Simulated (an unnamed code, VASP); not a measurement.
How long does r²SCAN take for PtSe2?

The system is a crystal of composition PtSe2. A relaxation of cell and atoms at the r²SCAN level (6 atoms, 7×7×7 k mesh) took 4.1 min in the unnamed code, on 2 threads of an AMD EPYC 7R43 (Zen 3), building on an earlier run.

Starting cell: 6 atoms, space group I4/mcm, edges of 5.520 Å, angles of 116°, 116° and 97.1°, 20.85 Å³ per atom. Relaxation of cell and atoms, run with the unnamed code. Further output: DOS, Bader charges, populations and fields on a grid. Settings: plane waves to 500 eV with PAW; a 7×7×7 k mesh; no spin polarisation; started from an earlier run. r²SCAN took 4.1 min on 2 threads of an AMD EPYC 7R43 (Zen 3). Result: relaxed volume 19.30 Å³/atom, no gap.

Starting cell: 6 atoms, space group I4/mcm, edges of 5.356 Å, angles of 113.1°, 113.1° and 102.4°, 19.49 Å³ per atom. Relaxation of cell and atoms, computed with VASP 6.6.1. Settings: plane waves to 600 eV with PAW (Pt, Se); an 8×8×8 k mesh; no spin polarisation; PBE. Result: relaxed volume 19.53 Å³/atom, no gap.

A busy host probably lengthened the run of PBE.

The r²SCAN run was launched with:
    dft run input.yaml --threads 2 --pin off --max-ram 3584MiB --backend cpu --events-out ev --progress --plain --runs-dir out

Times are wall-clock times, each measured once on a shared host, where other jobs can slow it. The unnamed code was a development build of December 2026, and later builds may differ in speed. The results hold for the settings shown, and need not be converged.
